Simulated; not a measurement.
# SrAl31O48 at 3 levels of theory: results, times and hardware

The system is a supercell of composition SrAl31O48 with a charge of −1 per cell. A run at the HSE06 level (80 atoms, 1×1×1 k mesh) finished in 5.4 s, on one NVIDIA H100 GPU and 4 threads of an AMD EPYC 7R13 (Zen 3), building on an earlier run.

Cell: 80 atoms, edges of 10.361 Å, angles of 55.3°, 8.76 Å³ per atom. Single points with forces, run with an electronic-structure code. Settings: a 1×1×1 k mesh; no spin polarisation. Each run used one NVIDIA H100 GPU and 4 threads of an AMD EPYC 7R13 (Zen 3).

| Method | Basis | Gap (eV) | Largest force (eV/Å) | Wall time | Notes |
| --- | --- | --- | --- | --- | --- |
| PBE | PAW (an earlier set), 420 eV | 5.21 | 0.010 | 2.6 s | started from an earlier run |
| r²SCAN | PAW (an earlier set), 500 eV | 6.08 | 0.172 | 3.8 s |  |
| HSE06 | PAW (an earlier set), 420 eV | 7.13 | 0.176 | 5.4 s | started from an earlier run; also populations and analysis of states |

No ratio to PBE is drawn for r²SCAN or HSE06, since the runs differ in settings. The gap is 1.92 eV wider with HSE06 than with PBE.

Times are wall-clock times, each measured once on a host shared with other jobs, which makes it rough. Other jobs may have used the GPU too. The times of the program are those of a development build of December 2026. Gaps lie between the cell's highest filled and lowest empty level on the k mesh. The 1×1×1 mesh is coarse, and a denser one would cost more. The results hold for the settings shown, and need not be converged.
